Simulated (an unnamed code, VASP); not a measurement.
In2AlN3: PBEsol and r²SCAN

The system is a crystal of composition In2AlN3. A relaxation of cell and atoms at the r²SCAN+rVV10 level (6 atoms, 12×12×4 k mesh) took 42 s in the unnamed code, on 2 threads of an AMD EPYC 7R43 (Zen 3).

Starting cell: 6 atoms, space group P-3m1, edges of 3.146, 3.146 and 7.790 Å, angles of 90°, 90° and 120°, 11.13 Å³ per atom. Relaxation of cell and atoms, run with the unnamed code. Settings: plane waves to 500 eV with PAW; a 12×12×4 k mesh; no spin polarisation. r²SCAN+rVV10 took 42 s on 2 threads of an AMD EPYC 7R43 (Zen 3). Result: relaxed volume 11.08 Å³/atom, gap 1.69 eV.

The cell is the same as at the start above. Single point with forces, stress and fields on a grid, computed with VASP 6.6.1. Settings: plane waves to 600 eV with PAW (Al, In_d, N); a 9×9×4 k mesh; no spin polarisation; PBEsol. Result: gap 1.18 eV, pressure 0.1 GPa, largest force 0.024 eV/Å.

The r²SCAN+rVV10 run was launched with:
    dft run input.yaml --threads 2 --pin off --max-ram 2211MiB --backend cpu --events-out ev --progress --plain --runs-dir out

Each time is the wall time of a single run on a host shared with other jobs, which makes it rough. The times of the unnamed code are those of a development build of December 2026. Gaps are read on the k mesh, which can miss the band edges. Results belong to these settings; their convergence is not shown here.
